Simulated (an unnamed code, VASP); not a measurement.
# Ta4 at 2 levels of theory: results, times and hardware

The system is a slab of composition Ta4. A run at the r²SCAN+rVV10 level (4 atoms, 12×12×1 k mesh) took 23 s in the unnamed code, on 4 threads of an Intel Xeon Platinum 8488C (Sapphire Rapids).

Starting cell: 4 atoms, edges of 3.416, 3.416 and 26.448 Å, angles of 90°. Relaxation of the atoms, computed with VASP 6.6.1. Settings: plane waves to 450 eV with PAW (Ta_pv); a 10×10×1 k mesh; no spin polarisation; PBE. Result: no gap.

Another structure of this composition: 4 atoms, edges of 3.380, 3.380 and 27.338 Å, angles of 90°. Single point with forces and fields on a grid, run with the unnamed code. Settings: plane waves to 500 eV with PAW (an earlier set); a 12×12×1 k mesh; no spin polarisation. r²SCAN+rVV10 took 23 s on 4 threads of an Intel Xeon Platinum 8488C (Sapphire Rapids). Result: no gap, largest force 0.051 eV/Å.

The r²SCAN+rVV10 run was launched with `dft run input.yaml --threads 4 --pin off --max-ram 11264MiB --backend cpu --events-out ev --progress --plain --runs-dir out`.

Times are wall-clock times, each measured once on a shared host, where other jobs can slow it. The times of the unnamed code are those of a development build of December 2026. The results hold for the settings shown, and need not be converged.
